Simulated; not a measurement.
# CF3HfNO at 2 levels of theory: results, times and hardware

CF3HfNO has 7 atoms, and is taken here with a charge of −1 and with spin multiplicity 2. A run at the ωB97M-V/x2c-TZVPPall level (283 basis functions) finished in 3.4 min, on 4 threads of an AMD EPYC.

Neighbour distances: Hf–F 1.90 Å, Hf–N 2.03 Å, C–O 1.16 Å, C–N 1.21 Å. Single point, run with an electronic-structure code. Settings: def2-SVPD (167 functions); unrestricted; no search from other starts; core potential. PBE0 took 9.3 s on 2 threads of an Intel Xeon 6975P-C (Granite Rapids). Result: energy −515.13460 hartree.

Another geometry was used too. Neighbour distances: Hf–F 1.80 to 2.03 Å, Hf–N 1.90 Å, C–O 1.21 Å, C–N 1.28 Å. The geometry need not be a minimum. Single point with forces, run with an electronic-structure code. Settings: x2c-TZVPPall (283 functions); restricted open-shell. ωB97M-V took 3.4 min on 4 threads of an AMD EPYC. Result: energy −15547.83241 hartree.

The ωB97M-V/x2c-TZVPPall run was launched with `dft run in.yaml --threads 4 --pin off --events-out ev --progress --plain --max-ram 10444MiB`.

Times are wall-clock times, each measured once on a shared host, where other jobs can slow it. The program was a development build of December 2026, and later builds may differ in speed. Unless noted, its times include a search for a lower state from other starts. The results hold for the settings shown, and need not be converged.
